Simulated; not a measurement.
# CF6Si at 2 levels of theory: results, times and hardware

CF6Si has 8 atoms, and is taken here with a charge of +1 and with spin multiplicity 2. A run at the CCSD/6-31++G** level (148 basis functions) took 42 s, on 4 threads of an AMD EPYC 9R45 (Zen 5). Every run below took under a minute.

Neighbour distances: Si–F 1.59 Å, Si–C 1.91 Å, C–F 1.33 Å. Single point, computed with an electronic-structure code. Settings: def2-SVPD (182 functions); unrestricted. PBE0 took 7.5 s on 2 threads of an AMD EPYC 9B14 (Zen 4). Result: energy −925.08855 hartree.

Another geometry was used too. Neighbour distances: Si–F 1.40 to 1.58 Å, Si–C 1.98 Å, C–F 1.27 to 1.40 Å. The geometry need not be a minimum. Single point, run with an electronic-structure code. Settings: 6-31++G** (148 functions); unrestricted. CCSD (12 frozen orbitals) took 42 s on 4 threads of an AMD EPYC 9R45 (Zen 5). Result: energy −924.37276 hartree, correlation energy −1.26176 hartree.

The CCSD/6-31++G** run was launched with `dft run in.yaml --threads 4 --pin off --events-out ev --progress --plain --max-ram 11315MiB`.

Times are wall-clock times, each measured once on a shared host, where other jobs can slow it. The program was a development build of December 2026, and later builds may differ in speed. Unless noted, its times include a search for a lower state from other starts. The results hold for the settings shown, and need not be converged.
